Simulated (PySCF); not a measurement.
# C3H3O2 at 7 levels of theory: results, times and hardware

C3H3O2 (SMILES O=C[CH]C=O) has 8 atoms, and is taken here as neutral and with spin multiplicity 2. A run at the B3LYP-D3(BJ)/def2-TZVP level (173 basis functions) finished in 15 s in PySCF, on 1 thread of an Arm Neoverse N1. Every run below took under a minute.

Neighbour distances: C–O 1.22 Å, C–C 1.45 Å, C–H 1.09 to 1.12 Å. Single points, computed with PySCF 2.14.0 (with in-house routines). Settings: def2-TZVP (173 functions); unrestricted; density fitting. Each one ran with 1 thread of an Arm Neoverse N1.

| Method | Energy (hartree) | Dipole (D) | Wall time |
| --- | --- | --- | --- |
| BP86-D3(BJ) | −266.61501 | 2.28 | 24 s |
| PBE-D3(BJ) | −266.30833 | 2.25 | 32 s |
| r²SCAN-D3(BJ) | −266.46603 | 2.34 | 48 s |
| HF | −265.13794 | 2.45 | 6.7 s |
| B3LYP-D3(BJ) | −266.61772 | 2.41 | 15 s |
| B97-2 | −266.50709 | 2.40 | 14 s |
| PBE0-D3(BJ) | −266.30753 | 2.41 | 16 s |

On like hardware and at like settings, B3LYP-D3(BJ) took about 0.49 times as long as PBE-D3(BJ). A ratio under one can come from fewer iterations or a quieter host. No ratio to PBE-D3(BJ) is drawn for r²SCAN-D3(BJ) or PBE0-D3(BJ), because of different settings or possibly different loads on the hosts. ⟨S²⟩ of the unrestricted determinant reaches 1.07, against 0.75 for a pure spin state.

Each time is the wall time of a single run on a shared host, where other jobs can slow it. The results hold for the settings shown, and need not be converged.
